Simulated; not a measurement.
# How long does CCSD(T) take for LiBSiH4S?

LiBSiH4S has 8 atoms, and is taken here as neutral and with spin multiplicity 1. A run at the CCSD(T)/def2-TZVPP level (190 basis functions) finished in 61 s, on 2 threads of an Arm Neoverse V1. Every run below took under five minutes.

Neighbour distances include: Si–S 2.15 Å, B–S 1.73 Å, Li–B 2.08 Å, S–H 1.47 Å. Single points, computed with an electronic-structure code. Settings: def2-TZVPP (190 functions). Hardware for each run: 2 threads of an Arm Neoverse V1.
- PBE-D4: 3.0 s; energy −721.96998 hartree
- r²SCAN-D4: 6.5 s; energy −722.27658 hartree
- B3LYP-D4: 3.5 s; energy −722.41704 hartree
- PBE0-D4: 3.9 s; energy −722.03642 hartree, HOMO–LUMO gap 2.49 eV
- ωB97M-V: 15 s; energy −722.27092 hartree
- CCSD(T) (11 frozen orbitals): 61 s; energy −721.33835 hartree, correlation energy −0.53740 hartree

With matching settings and hardware, r²SCAN-D4 took about 2.2 times as long as PBE-D4, ωB97M-V about 5.1 times and CCSD(T) about 20 times.

The CCSD(T) run was launched with `dft run in.yaml --threads 2 --pin off --events-out ev --progress --plain --max-ram 4352MiB`.

Each time is the wall time of a single run on a shared host, where other jobs can slow it. The program was a development build of December 2026, and later builds may differ in speed. Unless noted, its times include a search for a lower state from other starts. Results belong to these settings; their convergence is not shown here.
